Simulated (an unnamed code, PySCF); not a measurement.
Timings for C4H3FOS: CCSD(T) and more

C4H3FOS (SMILES Oc1ccc(F)s1) has 10 atoms, and is taken here as neutral and with spin multiplicity 1. A run at the CCSD(T)/def2-SVP level (117 basis functions) took 9.3 s in the unnamed code, on 2 threads of an Intel Xeon 6975P-C (Granite Rapids).

Neighbour distances include: C–S 1.74 to 1.75 Å, C–F 1.33 Å, C–O 1.35 Å, C–C 1.35 to 1.42 Å. TDDFT calculations with polarisability, run with PySCF 2.14.0 (with in-house routines). Settings: def2-SVPD (177 functions); density fitting. Each run used 1 thread of an Arm Neoverse V2.

Method  Lowest singlet excitation (eV)  HOMO–LUMO gap (eV)  Notes
KT2     3.63                            3.58                1 singlet
PBE0    4.24                            5.61                6 singlets and 2 triplets

Another geometry was used too. Neighbour distances include: C–S 1.76 to 1.78 Å, C–F 1.33 Å, C–O 1.36 Å, C–C 1.37 to 1.44 Å. Single points, run with the unnamed code. Each one ran with 2 threads of an Intel Xeon 6975P-C (Granite Rapids).

Method   Basis                       Energy (hartree)  Correlation energy (hartree)  Wall time  Notes
MP2      def2-TZVPP (270 functions)  −726.42648        −1.28487                      6.0 s      11 frozen orbitals
CCSD(T)  def2-SVP (117 functions)    −725.69937        −1.08890                      9.3 s      11 frozen orbitals

No ratio is drawn from the two times, since the runs differ in settings.

Another geometry was used too. Neighbour distances include: C–S 1.74 to 1.75 Å, C–F 1.33 Å, C–O 1.34 Å, C–C 1.35 to 1.42 Å. Single point, run with the unnamed code. Settings: def2-SVP (117 functions); no search from other starts. r²SCAN-D4 took 1.1 s on 2 threads of an Intel Xeon 6975P-C (Granite Rapids). Result: energy −726.88547 hartree, HOMO–LUMO gap 4.47 eV.

The CCSD(T)/def2-SVP run was launched with:
    dft run input.yaml --threads 2 --pin off --max-ram 5220MiB --events-out events.jsonl --progress --plain --runs-dir runs

Each time is the wall time of a single run on a shared host, where other jobs can slow it. The times of the unnamed code are those of a development build of December 2026. Unless noted, its times include a search for a lower state from other starts. The results hold for the settings shown, and need not be converged.
